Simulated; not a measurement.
The cost of calculations on C12H10F2Hf

C12H10F2Hf has 25 atoms, and is taken here as neutral and with spin multiplicity 1. A run at the RPA@PBE/def2-SVP level (278 basis functions) finished in 26 s, on 4 threads of an Arm Neoverse V2, building on an earlier run.

Neighbour distances: Hf–C 2.33 to 2.49 Å, C–F 1.34 to 1.35 Å, C–C 1.41 to 1.46 Å, C–H 1.09 Å. Single points, computed with an electronic-structure code. Settings: no search from other starts; core potential; started from an earlier run. Each one ran with 4 threads of an Arm Neoverse V2.

Method     Basis                      Energy (hartree)  Correlation energy (hartree)  HOMO–LUMO gap (eV)  Dipole (D)  Wall time  Notes
PBE-D4     def2-SVP (278 functions)   −709.77426        –                             1.44                –           7.0 s
r²SCAN-D4  def2-TZVP (534 functions)  −710.92974        –                             1.60                1.11        33 s       also forces
PBE0-D4    def2-SVP (278 functions)   −709.77328        –                             3.02                –           13 s
MP2        def2-SVP (278 functions)   −708.24777        −2.27603                      –                   –           13 s       14 frozen orbitals
RPA@PBE    def2-SVP (278 functions)   −709.23962        −3.39114                      –                   –           26 s       14 frozen orbitals

No ratio to PBE-D4/def2-SVP is drawn for the higher levels, because of different settings or a start from an earlier run.

The RPA@PBE/def2-SVP run was launched with:
    dft run in.yaml --threads 4 --pin off --events-out ev --progress --plain --max-ram 6963MiB

Each time is the wall time of a single run on a shared host, where other jobs can slow it. The program was a development build of December 2026, and later builds may differ in speed. The results hold for the settings shown, and need not be converged.
